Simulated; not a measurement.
# The cost of calculations on LiAlBSiH5

LiAlBSiH5 has 9 atoms, and is taken here as neutral and with spin multiplicity 1. A run at the CCSD(T)/def2-TZVPP level (204 basis functions) needed 43 s, on 2 threads of an Arm Neoverse V1. Every run below took under a minute.

Neighbour distances include: B–Si 1.98 Å, Al–B 2.06 Å, Li–Si 2.56 Å, Li–Al 3.07 Å. Single points, run with an electronic-structure code. Settings: def2-TZVPP (204 functions). Each one ran with 2 threads of an Arm Neoverse V1.

| Method | Energy (hartree) | Correlation energy (hartree) | HOMO–LUMO gap (eV) | Wall time | Notes |
| --- | --- | --- | --- | --- | --- |
| PBE-D4 | −566.94628 | – | – | 2.7 s |  |
| r²SCAN-D4 | −567.21921 | – | – | 6.0 s |  |
| B3LYP-D4 | −567.36934 | – | – | 3.6 s |  |
| PBE0-D4 | −567.01015 | – | 3.30 | 3.6 s |  |
| ωB97M-V | −567.22279 | – | – | 13 s |  |
| CCSD(T) | −566.32114 | −0.44526 | – | 43 s | 11 frozen orbitals |

With matching settings and hardware, r²SCAN-D4 took about 2.2 times as long as PBE-D4, ωB97M-V about 4.6 times and CCSD(T) about 16 times.

The CCSD(T) run was launched with `dft run in.yaml --threads 2 --pin off --events-out ev --progress --plain --max-ram 4352MiB`.

Times are wall-clock times, each measured once on a host shared with other jobs, which makes it rough. The times of the program are those of a development build of December 2026. Unless noted, its times include a search for a lower state from other starts. The results hold for the settings shown, and need not be converged.
